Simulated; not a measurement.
# How long does CCSD(T) take for Al2H3F?

Al2H3F has 6 atoms, and is taken here as neutral and with spin multiplicity 1. A run at the CCSD(T)/def2-TZVPP level (157 basis functions) finished in 11 s, on 2 threads of an Intel Xeon Platinum 8259CL (Cascade Lake). Every run below took under a minute.

Neighbour distances: Al–Al 2.50 Å, Al–F 1.66 Å, Al–H 1.57 to 1.72 Å. Single points, run with an electronic-structure code. Settings: def2-TZVPP (157 functions). Each run used 2 threads of an Intel Xeon Platinum 8259CL (Cascade Lake).
- PBE-D4: 1.4 s; energy −586.21600 hartree
- r²SCAN-D4: 2.7 s; energy −586.48985 hartree
- B3LYP-D4: 2.1 s; energy −586.64547 hartree
- PBE0-D4: 1.9 s; energy −586.26124 hartree, HOMO–LUMO gap 4.07 eV
- ωB97M-V: 5.5 s; energy −586.51980 hartree
- CCSD(T) (11 frozen orbitals): 11 s; energy −585.56269 hartree, correlation energy −0.45801 hartree

On like hardware and at like settings, r²SCAN-D4 took about 1.8 times as long as PBE-D4, ωB97M-V about 3.8 times and CCSD(T) about 7.6 times.

The CCSD(T) run was launched with `dft run in.yaml --threads 2 --pin off --events-out ev --progress --plain --max-ram 4352MiB`.

Times are wall-clock times, each measured once on a shared host, where other jobs can slow it. The times of the program are those of a development build of December 2026. Unless noted, its times include a search for a lower state from other starts. Results belong to these settings; their convergence is not shown here.
